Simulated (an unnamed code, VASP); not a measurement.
Timings for HgTe: PBE, B3LYP and more

The system is a crystal of composition HgTe. A relaxation of cell and atoms at the B3LYP level (2 atoms, 5×5×5 k mesh) took 5.8 min in the unnamed code, on 2 threads of an Intel Xeon Platinum 8259CL (Cascade Lake).

Starting cell: 2 atoms, space group I-4m2, edges of 4.581 Å, angles of 96.7°, 96.7° and 140.2°, 28.93 Å³ per atom. Relaxations of cell and atoms, run with the unnamed code. Settings: no spin polarisation.

Method      Basis        k mesh    Relaxed volume (Å³/atom)  Gap (eV)  Wall time  Hardware                                              Notes
PBE-D3(BJ)  PAW, 420 eV  10×10×10  27.09                     none      65 s       2 threads, Intel Xeon at 2.7 GHz
RPBE        PAW, 420 eV  10×10×10  30.01                     none      68 s       2 threads, Intel Xeon at 2.7 GHz
r²SCAN      PAW, 500 eV  10×10×10  27.99                     none      69 s       2 threads, AMD EPYC 7R13 (Zen 3)
HF          PAW, 420 eV  5×5×5     31.21                     none      4.3 min    1 × NVIDIA H100 + 2 threads, AMD EPYC 7R13 (Zen 3)
B3LYP       PAW, 420 eV  5×5×5     30.74                     none      5.8 min    2 threads, Intel Xeon Platinum 8259CL (Cascade Lake)  also fields on a grid
HSE06       PAW, 420 eV  5×5×5     27.95                     none      5.4 min    2 threads, Intel Xeon Platinum 8259CL (Cascade Lake)

No ratio to PBE-D3(BJ) is drawn for r²SCAN, B3LYP or HSE06, since the runs differ in hardware and settings.

Cell: 2 atoms, space group I-4m2, edges of 4.581 Å, angles of 96.7°, 96.7° and 140.2°, 28.93 Å³ per atom. Single points with forces and stress, computed with VASP 6.6.1. Settings: no spin polarisation.

Method  Basis                 k mesh    Gap (eV)  Pressure (GPa)
PBEsol  PAW (Hg, Te), 520 eV  8×8×8     none      −3.6
r²SCAN  PAW (Hg, Te), 520 eV  8×8×8     none      −1.3
r²SCAN  PAW (Hg, Te), 520 eV  18×18×18  none      −1.1
B3LYP   PAW (Hg, Te), 400 eV  6×6×6     none      2.4

Cell: 2 atoms, space group I-4m2, edges of 4.581 Å, angles of 96.7°, 96.7° and 140.2°, 28.93 Å³ per atom. Single points with forces and stress, computed with the unnamed code. Settings: no spin polarisation.

Method   Basis              k mesh  Gap (eV)  Pressure (GPa)  Wall time  Hardware
PBE      all-electron LAPW  6×6×6   none      0.1             29 s       1 thread, Intel Xeon at 2.5 GHz (Skylake/Cascade Lake)
r²SCANh  PAW, 500 eV        5×5×5   none      −1.4            23 s       1 × NVIDIA H100 + 2 threads, AMD EPYC 7R13 (Zen 3)

No cost ratio is given, since the runs differ in hardware and settings.

The B3LYP (unnamed code) run was launched with:
    dft run input.yaml --threads 2 --pin off --max-ram 5632MiB --backend cpu --events-out ev --progress --plain --runs-dir out

Times are wall-clock times, each measured once on a host shared with other jobs, which makes it rough. Other jobs may have used the GPU too. The unnamed code was a development build of December 2026, and later builds may differ in speed. The 5×5×5 mesh is coarse, and a denser one would cost more. Results belong to these settings; their convergence is not shown here.
